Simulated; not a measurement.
# MgCO3: results and run times by method

The system is a crystal of composition MgCO3. A run at the r²SCAN level (10 atoms, 6×6×6 k mesh) needed 67 s, on 2 threads of an Arm Neoverse V2.

Cell: 10 atoms, space group R-3c, edges of 5.750 Å, angles of 48.1°, 9.65 Å³ per atom. Single points with forces, stress and bands on a path, computed with an electronic-structure code. Settings: a 6×6×6 k mesh; no spin polarisation.
- LDA (plane waves to 420 eV with PAW; also DOS, Bader charges and populations): 50 s on 2 threads of an Arm Neoverse V2; gap 4.85 eV, pressure −9.9 GPa, largest force 0.499 eV/Å
- PBE (plane waves to 420 eV with PAW): 43 s on 2 threads of an AMD EPYC (Zen 3); gap 5.03 eV, pressure 0.0 GPa, largest force 0.003 eV/Å
- r²SCAN (plane waves to 500 eV with PAW; also DOS, Bader charges, populations and fields on a grid): 67 s on 2 threads of an Arm Neoverse V2; gap 5.72 eV, pressure −5.6 GPa, largest force 0.404 eV/Å

No ratio to PBE is drawn for r²SCAN, since the runs differ in hardware and settings.

The r²SCAN run was launched with `dft run input.yaml --threads 2 --pin off --max-ram 5120MiB --backend cpu --events-out ev --progress --plain --runs-dir out`.

Each time is the wall time of a single run on a shared host, where other jobs can slow it. The program was a development build of December 2026, and later builds may differ in speed. Gaps are read on the k mesh, which can miss the band edges. Results belong to these settings; their convergence is not shown here.
